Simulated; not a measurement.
# Timings for WF6: PBE, PBE0 and more

WF6 has 7 atoms, and is taken here with a charge of −1 and with spin multiplicity 2. A run at the PBE0-D4/def2-TZVPD level (283 basis functions) took 7.5 s, on one NVIDIA H100 GPU and 2 threads of an AMD EPYC 7R13 (Zen 3). Every run below took under ten seconds.

Neighbour distances: W–F 1.86 Å. Single points, computed with an electronic-structure code. Settings: def2-TZVPD (283 functions); unrestricted; no search from other starts; core potential. Hardware for each run: one NVIDIA H100 GPU and 2 threads of an AMD EPYC 7R13 (Zen 3).
- PBE-D4 (started from an earlier run): 6.5 s; energy −666.31559 hartree
- PBE0-D4: 7.5 s; energy −666.24289 hartree
- r²SCAN0-D4 (started from an earlier run): 5.5 s; energy −666.47799 hartree

No ratio to PBE-D4 is drawn for PBE0-D4 or r²SCAN0-D4, because of different settings or a start from an earlier run. The highest filled level lies above zero in at least one run, where the extra charge is then held only by the finite basis.

The PBE0-D4 run was launched with `dft run in.yaml --threads 2 --pin off --events-out ev --progress --plain --max-ram 32768MiB --backend cuda --devices 0, --max-vram 18GiB`.

Times are wall-clock times, each measured once on a shared host, where other jobs can slow it. Other jobs may have used the GPU too. The times of the program are those of a development build of December 2026. The results hold for the settings shown, and need not be converged.
